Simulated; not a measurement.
# How long does B2PLYP take for C6HF4?

C6HF4 (SMILES Fc1[c]c(F)c(F)c(F)c1) has 11 atoms, and is taken here as neutral and with spin multiplicity 2. A run at the B2PLYP/def2-TZVPPD level took 2.2 min, on 8 threads of an Intel Xeon at 2.5 GHz (Skylake/Cascade Lake). Every run below took under five minutes.

Neighbour distances: C–F 1.32 to 1.33 Å, C–C 1.37 to 1.39 Å, C–H 1.08 Å. Single points, run with an electronic-structure code. Settings: def2-TZVPPD; unrestricted. Hardware for each run: 8 threads of an Intel Xeon at 2.5 GHz (Skylake/Cascade Lake).

| Method | Energy (hartree) | Wall time | Notes |
| --- | --- | --- | --- |
| LDA | −624.17146 | 49 s |  |
| PBE-D4 | −628.11918 | 81 s |  |
| r²SCAN-D4 | −628.47585 | 41 s |  |
| B3LYP-D4 | −628.77014 | 52 s |  |
| PBE0-D4 | −628.11991 | 47 s |  |
| ωB97M-V | −628.59168 | 2.6 min |  |
| B2PLYP | −628.35018 | 2.2 min | 10 frozen orbitals |

No ratio to PBE-D4 is drawn for the higher levels, because of searches for a lower state.

The B2PLYP run was launched with `dft run input.yaml --threads 8 --pin off --max-ram 22528MiB --backend cpu --events-out ev --progress --plain --runs-dir out`.

Each time is the wall time of a single run on a shared host, where other jobs can slow it. The program was a development build of December 2026, and later builds may differ in speed. Unless noted, its times include a search for a lower state from other starts. Results belong to these settings; their convergence is not shown here.
